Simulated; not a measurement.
# The cost of calculations on Zr7GeO16

The system is a supercell of composition Zr7GeO16 with a charge of +1 per cell. A run at the HSE06 level (24 atoms, 1×1×1 shifted k mesh) took 42 s, on one NVIDIA H100 GPU and 2 threads of an AMD EPYC 7R13 (Zen 3), building on an earlier run.

Cell: 24 atoms, edges of 7.358 Å, angles of 121°, 121° and 88.2°, 11.55 Å³ per atom. Single points with forces, computed with an electronic-structure code. Settings: a 1×1×1 shifted k mesh; spin-polarised; total moment held. Each run used one NVIDIA H100 GPU and 2 threads of an AMD EPYC 7R13 (Zen 3).

| Method | Basis | Gap (eV) | Largest force (eV/Å) | Net moment (μB) | Wall time | Notes |
| --- | --- | --- | --- | --- | --- | --- |
| PBE | PAW (an earlier set), 550 eV | 0.17 | 0.010 | 1.00 | 25 s |  |
| r²SCAN | PAW (an earlier set), 500 eV | 0.20 | 0.444 | 1.00 | 24 s |  |
| HSE06 | PAW (an earlier set), 420 eV | 0.77 | 0.500 | 1.00 | 42 s | started from an earlier run; also populations, field gradients and analysis of states |

No ratio to PBE is drawn for r²SCAN or HSE06, since the runs differ in settings. At one k point in this cell, the results of HSE06 may be off.

Times are wall-clock times, each measured once on a shared host, where other jobs can slow it. Other jobs may have used the GPU too. The times of the program are those of a development build of December 2026. With spin, its times can include a search for a lower state. Gaps lie between the cell's highest filled and lowest empty level on the k mesh. The 1×1×1 mesh is coarse, and a denser one would cost more. The results hold for the settings shown, and need not be converged.
